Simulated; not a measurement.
# Mg12Zn12O24: results and run times by method

The system is an interface cell of composition Mg12Zn12O24. A run at the HSE06 level (48 atoms, 3×4×1 k mesh) took 79 s, on one NVIDIA H100 GPU and 4 threads of an AMD EPYC 7R13 (Zen 3). Every run below took under five minutes.

Cell: 48 atoms, edges of 5.215, 3.230 and 33.807 Å, angles of 90°. Single points with forces, populations and analysis of states, run with an electronic-structure code. Settings: a 3×4×1 k mesh; no spin polarisation. Each run used one NVIDIA H100 GPU and 4 threads of an AMD EPYC 7R13 (Zen 3).

| Method | Basis | Gap (eV) | Largest force (eV/Å) | Wall time | Notes |
| --- | --- | --- | --- | --- | --- |
| r²SCAN | PAW, 500 eV | 1.55 | 0.102 | 6.8 s | also fields on a grid |
| HSE06 | PAW, 420 eV | 2.83 | 0.164 | 79 s |  |

No cost ratio is given, since the runs differ in settings.

The HSE06 run was launched with `dft run in.yaml --threads 4 --pin off --max-ram 38950MiB --runs-dir r --events-out ev --progress --plain --backend cuda --devices 0, --max-vram 37GiB`.

Each time is the wall time of a single run on a host shared with other jobs, which makes it rough. Other jobs may have used the GPU too. The times of the program are those of a development build of December 2026. Gaps lie between the cell's highest filled and lowest empty level on the k mesh. Results belong to these settings; their convergence is not shown here.
